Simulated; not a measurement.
# AlN2H2: results and run times by method

AlN2H2 (SMILES N=[N][AlH+]) has 5 atoms, and is taken here with a charge of +1 and with spin multiplicity 1. A run at the r²SCAN-D4/def2-SVP level (56 basis functions) finished in 2.0 s, on 1 thread of an Arm Neoverse N1. Every run below took under ten seconds.

Neighbour distances: Al–N 1.87 Å, N–N 1.19 Å, Al–H 1.53 Å, N–H 1.04 Å. Single points, computed with an electronic-structure code. Each run used 1 thread of an Arm Neoverse N1.

| Method | Basis | Energy (hartree) | HOMO–LUMO gap (eV) | Wall time | Notes |
| --- | --- | --- | --- | --- | --- |
| r²SCAN-D4 | def2-SVP (56 functions) | −352.50181 | 1.18 | 2.0 s | no search from other starts |
| HF | STO-3G (21 functions) | −347.37630 | – | 0.14 s |  |

No cost ratio is given, since the runs differ in settings.

The r²SCAN-D4/def2-SVP run was launched with `dft run input.yaml --threads 1 --pin off --max-ram 2610MiB --events-out events.jsonl --progress --plain --runs-dir runs`.

Times are wall-clock times, each measured once on a host shared with other jobs, which makes it rough. The program was a development build of December 2026, and later builds may differ in speed. Unless noted, its times include a search for a lower state from other starts. Results belong to these settings; their convergence is not shown here.
